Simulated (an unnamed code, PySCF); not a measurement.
# What BLYP and CCSD(T) cost for CH5BrInN

CH5BrInN (SMILES [CH3][In]([NH2])[Br]) has 9 atoms, and is taken here as neutral and with spin multiplicity 1. A run at the CCSD(T)/def2-TZVPP level (230 basis functions) needed 52 s in the unnamed code, on 4 threads of an Intel Xeon 6975P-C (Granite Rapids).

Neighbour distances include: In–Br 2.49 Å, In–N 2.00 Å, In–C 2.13 Å, N–H 1.01 Å. Single points, run with the unnamed code. Settings: core potential. Hardware for each run: 4 threads of an Intel Xeon 6975P-C (Granite Rapids).

| Method | Basis | Energy (hartree) | Correlation energy (hartree) | HOMO–LUMO gap (eV) | Dipole (D) | Wall time | Notes |
| --- | --- | --- | --- | --- | --- | --- | --- |
| BLYP-D4 | def2-TZVPP (230 functions) | −2860.21653 | – | 4.06 | – | 1.2 s |  |
| revPBE-D4 | def2-TZVPP (230 functions) | −2860.08179 | – | 4.20 | – | 1.1 s |  |
| B97M-V | def2-TZVPP (230 functions) | −2859.79657 | – | 4.57 | – | 4.3 s |  |
| r²SCAN-D4 | def2-TZVPP (230 functions) | −2860.27024 | – | 4.71 | 3.57 | 2.5 s | also forces |
| HSE06-D4 | def2-TZVPP (230 functions) | −2859.85864 | – | 5.54 | – | 2.1 s |  |
| PBE0-D4 | def2-TZVPP (230 functions) | −2859.86124 | – | 6.30 | – | 1.8 s |  |
| r²SCAN0-D4 | def2-TZVPP (230 functions) | −2860.22466 | – | 6.66 | – | 2.5 s |  |
| B2PLYP | def2-TZVPP (230 functions) | −2859.58917 | – | – | – | 3.4 s | 15 frozen orbitals |
| MP2 | def2-QZVPP (435 functions) | −2858.51526 | −1.49278 | – | – | 12 s | 15 frozen orbitals |
| RPA@PBE | def2-TZVPP (230 functions) | −2858.36577 | −1.45626 | – | – | 3.7 s | 15 frozen orbitals |
| CCSD(T) | def2-TZVPP (230 functions) | −2857.97746 | −1.01056 | – | – | 52 s | 15 frozen orbitals |

At the same numerical settings on the same kind of machine, B2PLYP/def2-TZVPP took about 2.7 times as long as BLYP-D4/def2-TZVPP, RPA@PBE/def2-TZVPP about 2.9 times and CCSD(T)/def2-TZVPP about 42 times. No ratio to BLYP-D4/def2-TZVPP is drawn for r²SCAN-D4/def2-TZVPP or MP2/def2-QZVPP, since the runs differ in settings.

Neighbour distances include: In–Br 2.49 Å, In–N 2.00 Å, In–C 2.13 Å, N–H 1.01 Å. Single points, run with PySCF 2.14.0. Settings: def2-SVP (111 functions); core potential. Hardware for each run: 1 thread of an Arm Neoverse V2.

| Method | Energy (hartree) | Correlation energy (hartree) | HOMO–LUMO gap (eV) | Dipole (D) | Notes |
| --- | --- | --- | --- | --- | --- |
| HF | −2856.52589 | – | 12.16 | 3.70 | also forces |
| PBE0 | −2859.41618 | – | 6.30 | 3.51 | also forces |
| MP2 | −2857.16381 | −0.63792 | – | – | 15 frozen orbitals; also forces |
| CCSD(T) | −2857.21391 | −0.68802 | – | – | 15 frozen orbitals |

MP2 gives 93 % of the correlation energy of CCSD(T).

The CCSD(T)/def2-TZVPP run was launched with `dft run in.yaml --threads 4 --pin off --events-out ev --progress --plain --max-ram 10444MiB`.

Each time is the wall time of a single run on a shared host, where other jobs can slow it. The unnamed code was a development build of December 2026, and later builds may differ in speed. Unless noted, its times include a search for a lower state from other starts. The results hold for the settings shown, and need not be converged.
